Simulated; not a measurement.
# Timings for CuSi2H3Cl: HF and r²SCAN

CuSi2H3Cl (SMILES Cl[SiH+][SiH+][CuH-]) has 7 atoms, and is taken here with a charge of +1 and with spin multiplicity 1. A run at the r²SCAN-D4/def2-SVP level (100 basis functions) needed 3.3 s, on 1 thread of an Intel Xeon 6975P-C (Granite Rapids). Every run below took under ten seconds.

Neighbour distances include: Cu–Si 2.32 Å, Si–Cl 1.97 Å, Si–Si 2.38 Å, Cu–H 1.56 Å. Single points, run with an electronic-structure code. Hardware for each run: 1 thread of an Intel Xeon 6975P-C (Granite Rapids).
- r²SCAN-D4 (def2-SVP, 100 functions; no search from other starts): 3.3 s; energy −2680.50169 hartree, HOMO–LUMO gap 0.04 eV
- HF (STO-3G, 48 functions): 3.3 s; energy −2647.62552 hartree

No ratio is drawn from the two times, since the runs differ in settings.

The r²SCAN-D4/def2-SVP run was launched with `dft run input.yaml --threads 1 --pin off --max-ram 2610MiB --events-out events.jsonl --progress --plain --runs-dir runs`.

Times are wall-clock times, each measured once on a host shared with other jobs, which makes it rough. The program was a development build of December 2026, and later builds may differ in speed. Unless noted, its times include a search for a lower state from other starts. Results belong to these settings; their convergence is not shown here.
